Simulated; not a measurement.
# Si21H32O at 6 levels of theory: results, times and hardware

Si21H32O has 54 atoms, and is taken here with a charge of +1 and with spin multiplicity 2. A run at the B2PLYP/def2-SVP level (552 basis functions) took 14 s, on one NVIDIA H100 GPU and 2 threads of an AMD EPYC 7R13 (Zen 3), building on an earlier run. Every run below took under a minute.

Neighbour distances: Si–Si 2.34 to 2.39 Å, Si–O 1.80 to 1.87 Å, Si–H 1.50 to 1.52 Å. Single points, run with an electronic-structure code. Settings: def2-SVP (552 functions); unrestricted; no search from other starts; density fitting. Each run used one NVIDIA H100 GPU and 2 threads of an AMD EPYC 7R13 (Zen 3).
- PBE-D4 (started from an earlier run): 11 s; energy −6168.64552 hartree
- r²SCAN-D4 (started from an earlier run): 14 s; energy −6171.25150 hartree
- PBE0-D4: 18 s; energy −6169.26487 hartree
- r²SCANh-D4 (started from an earlier run): 15 s; energy −6171.21739 hartree
- ωB97M-V (started from an earlier run): 28 s; energy −6171.23465 hartree
- B2PLYP (106 frozen orbitals; started from an earlier run): 14 s; energy −6168.90977 hartree

No ratio to PBE-D4 is drawn for the higher levels, because of different settings or a start from an earlier run.

The B2PLYP run was launched with `dft run in.yaml --threads 2 --pin off --events-out ev --progress --plain --max-ram 32768MiB --backend cuda --devices 0, --max-vram 18GiB`.

Times are wall-clock times, each measured once on a host shared with other jobs, which makes it rough. Other jobs may have used the GPU too. The times of the program are those of a development build of December 2026. Results belong to these settings; their convergence is not shown here.
